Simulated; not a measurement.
# C4H5NS2 at 3 levels of theory: results, times and hardware

C4H5NS2 (SMILES Nc1cscc1S) has 12 atoms, and is taken here as neutral and with spin multiplicity 1. A run at the CCSD(T)/def2-SVP level (131 basis functions) took 38 s, on 2 threads of an Arm Neoverse V1.

Neighbour distances include: C–S 1.71 to 1.77 Å, C–N 1.38 Å, C–C 1.37 to 1.44 Å, S–H 1.35 Å. Single points, run with an electronic-structure code. Hardware for each run: 2 threads of an Arm Neoverse V1.
- MP2 (def2-TZVPP, 309 functions; 15 frozen orbitals): 19 s; energy −1005.17118 hartree, correlation energy −1.19760 hartree
- CCSD(T) (def2-SVP, 131 functions; 15 frozen orbitals): 38 s; energy −1004.50464 hartree, correlation energy −1.04620 hartree

No ratio is drawn from the two times, since the runs differ in settings.

Another geometry was used too. Neighbour distances include: C–S 1.72 to 1.77 Å, C–N 1.39 Å, C–C 1.36 to 1.43 Å, S–H 1.33 Å. Single point, run with an electronic-structure code. Settings: def2-SVP (131 functions); no search from other starts. r²SCAN-D4 took 4.2 s on 2 threads of an Arm Neoverse V1. Result: energy −1005.98506 hartree, HOMO–LUMO gap 4.18 eV.

The CCSD(T)/def2-SVP run was launched with `dft run input.yaml --threads 2 --pin off --max-ram 5220MiB --events-out events.jsonl --progress --plain --runs-dir runs`.

Times are wall-clock times, each measured once on a host shared with other jobs, which makes it rough. The times of the program are those of a development build of December 2026. Unless noted, its times include a search for a lower state from other starts. The results hold for the settings shown, and need not be converged.
